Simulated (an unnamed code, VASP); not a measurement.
# MoHg: results and run times by method

The system is a crystal of composition MoHg. A relaxation of cell and atoms at the r²SCAN level (2 atoms, 5×5×5 k mesh) needed 3.5 min in VASP, with 1 MPI rank on an Intel Xeon.

Starting cell: 2 atoms, space group Pm-3m, edges of 3.450 Å, angles of 90°, 20.54 Å³ per atom. Relaxation of cell and atoms, computed with VASP 6.6.1. Settings: plane waves to 550 eV with PAW (Hg, Mo_sv); a 5×5×5 k mesh; no spin polarisation. r²SCAN took 3.5 min with 1 MPI rank on an Intel Xeon. Result: relaxed volume 17.74 Å³/atom, no gap.

The time of r²SCAN includes a first relaxation with PBE, which took 36 s.

Starting cell: 2 atoms, space group Pm-3m, edges of 3.444 Å, angles of 90°, 20.43 Å³ per atom. Relaxation of cell and atoms, computed with the unnamed code. Settings: plane waves to 420 eV with PAW; a 6×6×6 k mesh; no spin polarisation. PBE result: relaxed volume 17.86 Å³/atom, no gap.

Each step of the r²SCAN run was launched with `mpirun -np 1 vasp_std > vasp.out`.

Times are wall-clock times, each measured once on a shared host, where other jobs can slow it. The results hold for the settings shown, and need not be converged.
